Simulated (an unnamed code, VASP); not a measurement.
# Be2Pd: results and run times by method

The system is a crystal of composition Be2Pd. A relaxation of cell and atoms at the r²SCAN level (3 atoms, 12×12×16 k mesh) needed 38 s in the unnamed code, on 1 thread of an Arm Neoverse V1.

Starting cell: 3 atoms, space group P6/mmm, edges of 3.702, 3.702 and 2.607 Å, angles of 90°, 90° and 120°, 10.32 Å³ per atom. Relaxation of cell and atoms, computed with the unnamed code. Settings: plane waves to 500 eV with PAW; a 12×12×16 k mesh; no spin polarisation. r²SCAN took 38 s on 1 thread of an Arm Neoverse V1. Result: relaxed volume 10.32 Å³/atom, no gap.

Starting cell: 3 atoms, space group P6/mmm, edges of 3.090, 3.090 and 3.336 Å, angles of 90°, 90° and 120°, 9.19 Å³ per atom. Relaxation of cell and atoms, run with VASP 6.6.1. Settings: plane waves to 600 eV with PAW (Be, Pd); a 6×6×6 k mesh; no spin polarisation; PBE. Result: relaxed volume 10.46 Å³/atom, no gap.

The r²SCAN run was launched with `dft run input.yaml --threads 1 --pin off --max-ram 2560MiB --backend cpu --events-out ev --progress --plain --runs-dir out`.

Each time is the wall time of a single run on a host shared with other jobs, which makes it rough. The times of the unnamed code are those of a development build of December 2026. The results hold for the settings shown, and need not be converged.
